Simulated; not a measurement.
C7HO5W: results and run times by method

C7HO5W has 14 atoms, and is taken here as neutral and with spin multiplicity 2. A run at the PBE0-D4/def2-SVP level (205 basis functions) took 30 s, on 4 threads of an Arm Neoverse V1. Every run below took under a minute.

Neighbour distances: W–C 2.03 to 2.21 Å, C–O 1.17 to 1.18 Å, C–C 1.24 Å, C–H 1.08 Å. Single points, run with an electronic-structure code. Settings: def2-SVP (205 functions); unrestricted; no search from other starts; core potential. Each run used 4 threads of an Arm Neoverse V1.

Method     Energy (hartree)  Wall time  Notes
PBE-D4     −709.46865        21 s       started from an earlier run
r²SCAN-D4  −709.79065        53 s       started from an earlier run
PBE0-D4    −709.35772        30 s

No ratio to PBE-D4 is drawn for r²SCAN-D4 or PBE0-D4, because of different settings or a start from an earlier run.

The PBE0-D4 run was launched with:
    dft run in.yaml --threads 4 --pin off --events-out ev --progress --plain --max-ram 6963MiB

Times are wall-clock times, each measured once on a shared host, where other jobs can slow it. The times of the program are those of a development build of December 2026. The results hold for the settings shown, and need not be converged.
